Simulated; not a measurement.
# C3H11NSSi at 3 levels of theory: results, times and hardware

C3H11NSSi (SMILES CS[Si](C)(C)N) has 17 atoms, and is taken here as neutral and with spin multiplicity 1. A run at the CCSD(T)/def2-SVP level (147 basis functions) took 26 s, on 4 threads of an Arm Neoverse V1. Every run below took under a minute.

Neighbour distances include: Si–S 2.16 Å, C–S 1.83 Å, Si–N 1.73 Å, Si–C 1.88 Å. Single points, computed with an electronic-structure code. Hardware for each run: 4 threads of an Arm Neoverse V1.
- MP2 (def2-TZVPP, 362 functions; 14 frozen orbitals): 9.6 s; energy −862.15624 hartree, correlation energy −1.05272 hartree
- CCSD(T) (def2-SVP, 147 functions; 14 frozen orbitals): 26 s; energy −861.60059 hartree, correlation energy −0.94230 hartree

No cost ratio is given, since the runs differ in settings.

Another geometry was used too. Neighbour distances include: Si–S 2.19 Å, C–S 1.82 Å, Si–N 1.73 Å, Si–C 1.90 Å. Single point, computed with an electronic-structure code. Settings: def2-SVP (147 functions); no search from other starts. r²SCAN-D4 took 2.1 s on 4 threads of an Arm Neoverse V1. Result: energy −862.95370 hartree.

The CCSD(T)/def2-SVP run was launched with `dft run input.yaml --threads 4 --pin off --max-ram 7830MiB --events-out events.jsonl --progress --plain --runs-dir runs`.

Times are wall-clock times, each measured once on a shared host, where other jobs can slow it. The times of the program are those of a development build of December 2026. Unless noted, its times include a search for a lower state from other starts. Results belong to these settings; their convergence is not shown here.
